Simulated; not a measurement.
The cost of calculations on RbPrSe2

The system is a crystal of composition RbPrSe2. A run at the r²SCAN level (4 atoms, 5×5×5 k mesh) finished in 21 s, on 4 threads of an AMD EPYC 9R45 (Zen 5).

Cell: 4 atoms, space group R-3m, edges of 8.285 Å, angles of 30.4°, 32.34 Å³ per atom. Single points with forces, stress and populations, run with an electronic-structure code.

Method  Basis        k mesh  Gap (eV)  Pressure (GPa)  Largest force (eV/Å)  Net moment (μB)  Wall time  Hardware                          Notes
LDA     PAW, 420 eV  5×5×5   none      −3.0            0.275                 –                2.7 s      4 threads, Arm Neoverse V1        no spin polarisation
PBE     PAW, 420 eV  6×6×6   none      1.2             –                     2.00             14 s       4 threads, Arm Neoverse V1        spin-polarised
r²SCAN  PAW, 500 eV  5×5×5   0.96      1.1             –                     2.00             21 s       4 threads, AMD EPYC 9R45 (Zen 5)  spin-polarised; also fields on a grid

No ratio to PBE is drawn for r²SCAN, since the runs differ in hardware and settings.

The r²SCAN run was launched with:
    dft run input.yaml --threads 4 --pin off --max-ram 6144MiB --backend cpu --events-out ev --progress --plain --runs-dir out

Times are wall-clock times, each measured once on a shared host, where other jobs can slow it. The program was a development build of December 2026, and later builds may differ in speed. With spin, its times can include a search for a lower state. Gaps are read on the k mesh, which can miss the band edges. Some runs may not have reached the lowest state. Results belong to these settings; their convergence is not shown here.
